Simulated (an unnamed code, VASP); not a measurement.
# CoTl: results and run times by method

The system is a crystal of composition CoTl. A run at the HSE06 level (2 atoms, 5×5×5 k mesh) needed 43 s in the unnamed code, on 2 threads of an Arm Neoverse V1.

Cell: 2 atoms, space group Pm-3m, edges of 3.460 Å, angles of 90°, 20.72 Å³ per atom. Single point with forces, stress, DOS, Bader charges, populations and fields on a grid, computed with the unnamed code. Settings: plane waves to 420 eV with PAW; a 5×5×5 k mesh; spin-polarised. HSE06 took 43 s on 2 threads of an Arm Neoverse V1. Result: no gap, pressure −1.5 GPa, net moment 2.04 μB.

Another cell: 2 atoms, space group Pm-3m, edges of 3.220 Å, angles of 90°, 16.70 Å³ per atom. Single point with populations and fields on a grid, computed with VASP 6.6.1. Settings: plane waves to 600 eV with PAW (Co, Tl_d); a 14×14×14 k mesh; spin-polarised; PBE. Result: no gap, pressure −0.1 GPa, net moment 0.74 μB.

The HSE06 run was launched with `dft run input.yaml --threads 2 --pin off --max-ram 5120MiB --backend cpu --events-out ev --progress --plain --runs-dir out`.

Each time is the wall time of a single run on a host shared with other jobs, which makes it rough. The times of the unnamed code are those of a development build of December 2026. With spin, its times can include a search for a lower state. Results belong to these settings; their convergence is not shown here.
